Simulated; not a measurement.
# How long does CCSD(T) take for C4H4BNO2?

C4H4BNO2 (SMILES Bc1ncc(C=O)o1) has 12 atoms, and is taken here as neutral and with spin multiplicity 1. A run at the CCSD(T)/def2-SVP level (132 basis functions) needed 60 s, on 2 threads of an Intel Xeon at 2.5 GHz (Skylake/Cascade Lake). Every run below took under five minutes.

Neighbour distances include: C–O 1.21 to 1.38 Å, C–N 1.32 to 1.36 Å, C–C 1.38 to 1.47 Å, B–C 1.54 Å. Single points, computed with an electronic-structure code. Hardware for each run: 2 threads of an Intel Xeon at 2.5 GHz (Skylake/Cascade Lake).

| Method | Basis | Energy (hartree) | Correlation energy (hartree) | Wall time | Notes |
| --- | --- | --- | --- | --- | --- |
| MP2 | def2-TZVPP (304 functions) | −384.12944 | −1.36983 | 29 s | 8 frozen orbitals |
| CCSD(T) | def2-SVP (132 functions) | −383.50730 | −1.19092 | 60 s | 8 frozen orbitals |

No cost ratio is given, since the runs differ in settings.

Another geometry was used too. Neighbour distances include: C–O 1.20 to 1.35 Å, C–N 1.32 to 1.34 Å, C–C 1.39 to 1.45 Å, B–C 1.54 Å. Single point, run with an electronic-structure code. Settings: def2-SVP (132 functions); no search from other starts. r²SCAN-D4 took 5.1 s on 2 threads of an Intel Xeon at 2.5 GHz (Skylake/Cascade Lake). Result: energy −384.33688 hartree, HOMO–LUMO gap 2.80 eV.

The CCSD(T)/def2-SVP run was launched with `dft run input.yaml --threads 2 --pin off --max-ram 5220MiB --events-out events.jsonl --progress --plain --runs-dir runs`.

Times are wall-clock times, each measured once on a shared host, where other jobs can slow it. The program was a development build of December 2026, and later builds may differ in speed. Unless noted, its times include a search for a lower state from other starts. Results belong to these settings; their convergence is not shown here.
